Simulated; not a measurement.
# How long does r²SCAN take for InSiSbH3?

InSiSbH3 has 6 atoms, and is taken here with a charge of −1 and with spin multiplicity 3, which need not be its ground state. A run at the r²SCAN-D4/def2-SVPD level (112 basis functions) took 5.1 s, on 2 threads of an Intel Xeon Platinum 8259CL (Cascade Lake). Every run below took under ten seconds.

Neighbour distances: Si–Sb 2.47 Å. No bond of normal length joins its 5 pieces, which come within 2.21 Å. Single points, run with an electronic-structure code. Settings: unrestricted. Hardware for each run: 2 threads of an Intel Xeon Platinum 8259CL (Cascade Lake).

| Method | Basis | Energy (hartree) | Wall time | Notes |
| --- | --- | --- | --- | --- |
| r²SCAN-D4 | def2-SVPD (112 functions) | −721.64114 | 5.1 s | no search from other starts; core potential |
| HF | STO-3G (66 functions) | −12221.12834 | 9.0 s |  |

No cost ratio is given, since the runs differ in settings. The highest filled level lies above zero in at least one run, where the extra charge is then held only by the finite basis. ⟨S²⟩ of the unrestricted determinant reaches 2.36, against 2.00 for a pure spin state.

The r²SCAN-D4/def2-SVPD run was launched with `dft run input.yaml --threads 2 --pin off --max-ram 4350MiB --events-out events.jsonl --progress --plain --runs-dir runs`.

Each time is the wall time of a single run on a shared host, where other jobs can slow it. The times of the program are those of a development build of December 2026. Unless noted, its times include a search for a lower state from other starts. Results belong to these settings; their convergence is not shown here.
